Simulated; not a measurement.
Be64C32H: results and run times by method

The system is a supercell of composition Be64C32H with a charge of −1 per cell. A run at the HSE06 level (97 atoms, 1×1×1 shifted k mesh) took 25 s, on one NVIDIA H100 GPU and 2 threads of an AMD EPYC 7R13 (Zen 3). Every run below took under a minute.

Cell: 97 atoms, edges of 8.621 Å, angles of 90°, 6.61 Å³ per atom. Single point with forces, populations and analysis of states, run with an electronic-structure code. Settings: plane waves to 420 eV with PAW; a 1×1×1 shifted k mesh; no spin polarisation; symmetry off. HSE06 took 25 s on one NVIDIA H100 GPU and 2 threads of an AMD EPYC 7R13 (Zen 3). Result: largest force 0.506 eV/Å.

At one k point in this cell, the results of HSE06 may be off. The forces show that the atoms are well away from equilibrium.

Starting cell: 97 atoms, edges of 8.621 Å, angles of 90°, 6.61 Å³ per atom. Its atoms' positions may differ from those above. Relaxation of the atoms, computed with an electronic-structure code. Further output: populations and fields on a grid. Settings: plane waves to 420 eV with PAW; a 1×1×1 shifted k mesh; no spin polarisation; symmetry off. PBEsol took 35 s on one NVIDIA H100 GPU and 2 threads of an AMD EPYC 7R13 (Zen 3). Result: gap 0.17 eV.

The HSE06 run was launched with:
    dft run in.yaml --threads 2 --pin off --max-ram 20900MiB --runs-dir r --events-out ev --progress --plain --backend cuda --devices 0, --max-vram 18GiB

Each time is the wall time of a single run on a host shared with other jobs, which makes it rough. Other jobs may have used the GPU too. The program was a development build of December 2026, and later builds may differ in speed. Gaps lie between the cell's highest filled and lowest empty level on the k mesh. The 1×1×1 mesh is coarse, and a denser one would cost more. The results hold for the settings shown, and need not be converged.
